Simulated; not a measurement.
# What PBE and HSE06 cost for ZnSi40C2H30O8

The system is a slab of composition ZnSi40C2H30O8. A run at the HSE06-D3(BJ) level (81 atoms, 1×1×1 k mesh) took 7.6 s, on one NVIDIA H100 GPU and 4 threads of an AMD EPYC 7R13 (Zen 3). Every run below took under a minute.

Cell: 81 atoms, edges of 10.862, 10.862 and 24.070 Å, angles of 90°. Single points, computed with an electronic-structure code. Settings: a 1×1×1 k mesh; no spin polarisation. Each one ran with one NVIDIA H100 GPU and 4 threads of an AMD EPYC 7R13 (Zen 3).

| Method | Basis | Gap (eV) | Largest force (eV/Å) | Wall time | Notes |
| --- | --- | --- | --- | --- | --- |
| PBE-D3(BJ) | PAW, 420 eV | 1.30 | 0.287 | 2.2 s | also forces |
| PBEsol | PAW, 420 eV | 1.19 | 0.335 | 2.0 s | also forces |
| r²SCAN+rVV10 | PAW, 500 eV | 1.52 | 0.487 | 12 s | also forces |
| HSE06-D3(BJ) | PAW, 420 eV | 2.05 | – | 7.6 s |  |

No ratio to PBE-D3(BJ) is drawn for r²SCAN+rVV10 or HSE06-D3(BJ), since the runs differ in settings. From PBE-D3(BJ) to HSE06-D3(BJ) the gap goes from 1.30 to 2.05 eV.

Each time is the wall time of a single run on a host shared with other jobs, which makes it rough. Other jobs may have used the GPU too. The program was a development build of December 2026, and later builds may differ in speed. Gaps lie between the cell's highest filled and lowest empty level on the k mesh. The results hold for the settings shown, and need not be converged.
